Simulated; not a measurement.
# Timings for LaCuGa3: PBE, r²SCAN and more

The system is a crystal of composition LaCuGa3. A relaxation of cell and atoms at the r²SCAN level (5 atoms, 10×10×10 k mesh) took 84 s, on 8 threads of an AMD EPYC 7R43 (Zen 3). Every run below took under five minutes.

Starting cell: 5 atoms, space group I-4m2, edges of 6.079 Å, angles of 138.9°, 138.9° and 59.5°, 19.23 Å³ per atom. Relaxations of cell and atoms, run with an electronic-structure code. Settings: a 10×10×10 k mesh; no spin polarisation.
- PBE (plane waves to 420 eV with PAW): 55 s on 8 threads of an Arm Neoverse N1; relaxed volume 19.48 Å³/atom, no gap
- PBEsol (plane waves to 420 eV with PAW): 18 s on 8 threads of an Intel Xeon 6975P-C (Granite Rapids); relaxed volume 18.53 Å³/atom, no gap
- r²SCAN (plane waves to 500 eV with PAW; also fields on a grid): 84 s on 8 threads of an AMD EPYC 7R43 (Zen 3); relaxed volume 19.04 Å³/atom, no gap

No ratio to PBE is drawn for r²SCAN, since the runs differ in hardware and settings.

The r²SCAN run was launched with `dft run input.yaml --threads 8 --pin off --max-ram 14336MiB --backend cpu --events-out ev --progress --plain --runs-dir out`.

Times are wall-clock times, each measured once on a host shared with other jobs, which makes it rough. The times of the program are those of a development build of December 2026. The results hold for the settings shown, and need not be converged.
